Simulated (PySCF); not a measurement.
# Timings for C3H10O2Si2: CAM-B3LYP and PBE0

C3H10O2Si2 (SMILES O=C(CC[SiH3])O[SiH3]) has 17 atoms, and is taken here as neutral and with spin multiplicity 1. An NMR calculation at the PBE0/pcSseg-1 level (183 basis functions) took 21 s in PySCF, on 1 thread of an Arm Neoverse V2. Every run below took under a minute.

Neighbour distances include: Si–O 1.72 Å, Si–C 1.90 Å, C–O 1.21 to 1.33 Å, C–C 1.50 to 1.52 Å. NMR calculations, run with PySCF 2.14.0 (with in-house routines). Settings: pcSseg-1 (183 functions); density fitting. Each run used 1 thread of an Arm Neoverse V2.
- CAM-B3LYP: 28 s; mean C shielding 107.7 ppm, mean H shielding 28.10 ppm, HOMO–LUMO gap 10.79 eV
- PBE0 (also field gradients): 21 s; mean C shielding 111.2 ppm, mean H shielding 27.98 ppm, HOMO–LUMO gap 8.15 eV

No ratio is drawn from the two times, since the runs differ in settings.

Each time is the wall time of a single run on a shared host, where other jobs can slow it. The results hold for the settings shown, and need not be converged.
